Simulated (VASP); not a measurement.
What PBE and r²SCAN cost for CoIn3C

The system is a crystal of composition CoIn3C. A run at the r²SCAN level (10 atoms, 7×7×7 k mesh) took 72 min in VASP, with 1 MPI rank on an Intel Xeon (Emerald Rapids).

Cell: 10 atoms, space group R-3c, edges of 6.094, 6.094 and 7.409 Å, angles of 114.3°, 90° and 120°, 20.97 Å³ per atom. Single points with forces and stress, computed with VASP 6.6.1. Settings: no spin polarisation.

Method  Basis                      k mesh  Gap (eV)  Pressure (GPa)  Largest force (eV/Å)  Wall time  Hardware                                 Notes
PBE     PAW (C, Co, In_d), 600 eV  4×4×4   none      34.3            15.428                18 min     1 MPI rank, Intel Xeon                   symmetry off
r²SCAN  PAW (C, Co, In_d), 660 eV  7×7×7   none      33.5            15.635                72 min     1 MPI rank, Intel Xeon (Emerald Rapids)

No ratio is drawn from the two times, since the runs differ in hardware and settings. The forces show that the atoms are well away from equilibrium. The time of r²SCAN includes a first step with PBE, which took 21 min.

Each step of the r²SCAN run was launched with:
    mpirun -np 1 vasp_std > vasp.out

Each time is the wall time of a single run on a host shared with other jobs, which makes it rough. The results hold for the settings shown, and need not be converged.
